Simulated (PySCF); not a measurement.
# The cost of calculations on C5H11O

C5H11O (SMILES CC(C)C(C)[O-]) has 17 atoms, and is taken here with a charge of −1 and with spin multiplicity 1. A TDDFT calculation at the PBE0/def2-SVPD level (211 basis functions) needed 31 s in PySCF, on 1 thread of an AMD EPYC 7R43 (Zen 3).

Neighbour distances: C–O 1.30 Å, C–C 1.52 to 1.60 Å, C–H 1.09 to 1.16 Å. TDDFT calculation with polarisability and fields on a grid, computed with PySCF 2.14.0 (with in-house routines). Settings: def2-SVPD (211 functions); density fitting. PBE0 (6 singlets and 2 triplets) took 31 s on 1 thread of an AMD EPYC 7R43 (Zen 3). Result: lowest singlet excitation 3.50 eV, HOMO–LUMO gap 4.30 eV.

Another geometry was used too. Neighbour distances: C–O 1.33 Å, C–C 1.52 to 1.58 Å, C–H 1.10 to 1.15 Å. Single point, computed with PySCF 2.14.0 (with in-house routines). Settings: ma-def2-TZVP (276 functions); density fitting; continuum solvent, dimethylsulfoxide. ωB97X-D3(BJ) took 21 s on 1 thread of an Arm Neoverse V1. Result: energy −272.71240 hartree, HOMO–LUMO gap 8.74 eV.

Each time is the wall time of a single run on a host shared with other jobs, which makes it rough. The results hold for the settings shown, and need not be converged.
